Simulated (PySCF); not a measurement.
# C11H21FO2 at 2 levels of theory: results, times and hardware

C11H21FO2 (SMILES CCC=CCOCCCOC(F)CC) has 35 atoms, and is taken here as neutral and with spin multiplicity 1. An NMR calculation at the PBE0/6-31G* level (238 basis functions) finished in 56 s in PySCF, on 1 thread of an Intel Xeon 6985P-C. Every run below took under a minute.

Neighbour distances: C–F 1.39 Å, C–O 1.37 to 1.42 Å, C–C 1.32 to 1.53 Å, C–H 1.08 to 1.11 Å. NMR calculation, computed with PySCF 2.14.0 (with in-house routines). Settings: 6-31G* (238 functions); density fitting. PBE0 took 56 s on 1 thread of an Intel Xeon 6985P-C. Result: mean C shielding 135.5 ppm, mean H shielding 29.58 ppm, HOMO–LUMO gap 7.59 eV.

Another geometry was used too. Neighbour distances: C–F 1.40 Å, C–O 1.37 to 1.42 Å, C–C 1.32 to 1.53 Å, C–H 1.08 to 1.11 Å. Single point, computed with PySCF 2.14.0 (with in-house routines). Settings: 6-31G* (238 functions); density fitting. BP86 took 47 s on 1 thread of an Intel Xeon 6985P-C. Result: energy −682.02715 hartree, HOMO–LUMO gap 5.15 eV, dipole 2.40 D.

Each time is the wall time of a single run on a host shared with other jobs, which makes it rough. The results hold for the settings shown, and need not be converged.
